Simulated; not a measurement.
# VS2 at 3 levels of theory: results, times and hardware

The system is a periodic cell of composition VS2. A relaxation at fixed volume at the r²SCAN level (3 atoms, 8×8×2 k mesh) needed 2.9 min, on 4 threads of an Arm Neoverse N1, building on an earlier run. Every run below took under five minutes.

Starting cell: 3 atoms, space group P-1, edges of 3.191, 3.191 and 11.761 Å, angles of 83.8°, 88.2° and 60°, 34.35 Å³ per atom. Relaxations at fixed volume, run with an electronic-structure code. Further output: populations. Settings: an 8×8×2 k mesh; spin-polarised; started from an earlier run. Each one ran with 4 threads of an Arm Neoverse N1.

| Method | Basis | Gap (eV) | Net moment (μB) | Wall time |
| --- | --- | --- | --- | --- |
| PBE-D4 | PAW, 420 eV | none | 0.62 | 40 s |
| revPBE | PAW, 420 eV | none | 0.62 | 38 s |
| r²SCAN | PAW, 500 eV | 0.10 | 1.01 | 2.9 min |

No ratio to PBE-D4 is drawn for r²SCAN, since the runs differ in settings.

The r²SCAN run was launched with `dft run input.yaml --threads 4 --pin off --max-ram 8192MiB --backend cpu --events-out ev --progress --plain --runs-dir out`.

Times are wall-clock times, each measured once on a host shared with other jobs, which makes it rough. The times of the program are those of a development build of December 2026. With spin, its times can include a search for a lower state. Gaps are read on the k mesh, which can miss the band edges. Results belong to these settings; their convergence is not shown here.
